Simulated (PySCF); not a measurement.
# What OLYP and PBE0 cost for C6H6NO2

C6H6NO2 (SMILES CC=C(CC#N)C(=O)[O-]) has 15 atoms, and is taken here with a charge of −1 and with spin multiplicity 1. An NMR calculation at the PBE0/pcSseg-1 level (183 basis functions) needed 29 s in PySCF, on 1 thread of an Arm Neoverse V2. Every run below took under a minute.

Neighbour distances: C–O 1.24 Å, C–N 1.15 Å, C–C 1.33 to 1.57 Å, C–H 1.09 to 1.10 Å. NMR calculations, run with PySCF 2.14.0 (with in-house routines). Settings: pcSseg-1 (183 functions); density fitting. Hardware for each run: 1 thread of an Arm Neoverse V2.

| Method | Mean C shielding (ppm) | Mean H shielding (ppm) | HOMO–LUMO gap (eV) | Wall time | Notes |
| --- | --- | --- | --- | --- | --- |
| OLYP | 84.8 | 27.90 | 3.75 | 21 s | continuum solvent, chloroform |
| PBE0 | 84.6 | 28.03 | 5.75 | 29 s | also field gradients |

No ratio is drawn from the two times, since the runs differ in settings.

Times are wall-clock times, each measured once on a shared host, where other jobs can slow it. The results hold for the settings shown, and need not be converged.
